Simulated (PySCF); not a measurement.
# C8H11: results and run times by method

C8H11 (SMILES CCC1=CC=CC[CH+]1) has 19 atoms, and is taken here with a charge of +1 and with spin multiplicity 1. An NMR calculation at the PBE0/pcSseg-1 level (191 basis functions) needed 30 s in PySCF, on 1 thread of an Arm Neoverse V1. Every run below took under a minute.

Neighbour distances: C–C 1.37 to 1.53 Å, C–H 1.08 to 1.10 Å. NMR calculations with field gradients and a triplet excitation, run with PySCF 2.14.0 (with in-house routines). Settings: density fitting. Each one ran with 1 thread of an Arm Neoverse V1.

| Method | Basis | Mean C shielding (ppm) | Mean H shielding (ppm) | HOMO–LUMO gap (eV) | Wall time | Notes |
| --- | --- | --- | --- | --- | --- | --- |
| KT2 | IGLO-II (242 functions) | 78.0 | 26.88 | 2.72 | 34 s | continuum solvent, dichloromethane |
| PBE0 | pcSseg-1 (191 functions) | 63.2 | 26.36 | 4.32 | 30 s |  |

No ratio is drawn from the two times, since the runs differ in settings.

Each time is the wall time of a single run on a host shared with other jobs, which makes it rough. Results belong to these settings; their convergence is not shown here.
